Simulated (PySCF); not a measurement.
# C4H3S at 2 levels of theory: results, times and hardware

C4H3S (SMILES [c-]1ccsc1) has 8 atoms, and is taken here with a charge of −1 and with spin multiplicity 1. A run at the PBE0-D3(BJ)/ma-def2-TZVP level (199 basis functions) finished in 7.5 s in PySCF, on 1 thread of an Arm Neoverse V2. Every run below took under ten seconds.

Neighbour distances: C–S 1.72 to 1.80 Å, C–C 1.37 to 1.44 Å, C–H 1.09 to 1.10 Å. Single points, run with PySCF 2.14.0 (with in-house routines). Settings: ma-def2-TZVP (199 functions); density fitting. Hardware for each run: 1 thread of an Arm Neoverse V2.
- HF: 2.5 s; energy −550.72676 hartree, HOMO–LUMO gap 7.31 eV
- PBE0-D3(BJ): 7.5 s; energy −552.12149 hartree, HOMO–LUMO gap 3.52 eV

No cost ratio is given, because of a very short run.

Each time is the wall time of a single run on a shared host, where other jobs can slow it. The results hold for the settings shown, and need not be converged.
